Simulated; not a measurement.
# How long does CCSD(T) take for Li4H5?

Li4H5 has 9 atoms, and is taken here as neutral and with spin multiplicity 2. A run at the CCSD(T)/def2-TZVPPD level (173 basis functions) needed 5.1 min, on 4 threads of an Arm Neoverse V2, building on an earlier run. Every run below took under ten minutes.

Neighbour distances: Li–Li 2.49 to 2.50 Å, Li–H 1.80 to 1.90 Å. Single points, run with an electronic-structure code. Settings: unrestricted. Hardware for each run: 4 threads of an Arm Neoverse V2.

| Method | Basis | Energy (hartree) | Correlation energy (hartree) | Wall time | Notes |
| --- | --- | --- | --- | --- | --- |
| PBE-D4 | def2-TZVPD (113 functions) | −32.91289 | – | 1.4 s | no search from other starts; started from an earlier run |
| r²SCAN-D4 | def2-TZVPD (113 functions) | −32.98940 | – | 2.8 s | no search from other starts; started from an earlier run |
| PBE0-D4 | def2-TZVPD (113 functions) | −32.92257 | – | 1.8 s |  |
| CCSD(T) | def2-TZVPPD (173 functions) | −32.91888 | −0.31789 | 5.1 min | no frozen orbitals; no search from other starts; started from an earlier run |

No ratio to PBE-D4/def2-TZVPD is drawn for r²SCAN-D4/def2-TZVPD, PBE0-D4/def2-TZVPD or CCSD(T)/def2-TZVPPD, because of different settings or a start from an earlier run.

The CCSD(T)/def2-TZVPPD run was launched with `dft run in.yaml --threads 4 --pin off --events-out ev --progress --plain --max-ram 3916MiB`.

Each time is the wall time of a single run on a shared host, where other jobs can slow it. The times of the program are those of a development build of December 2026. Unless noted, its times include a search for a lower state from other starts. The results hold for the settings shown, and need not be converged.
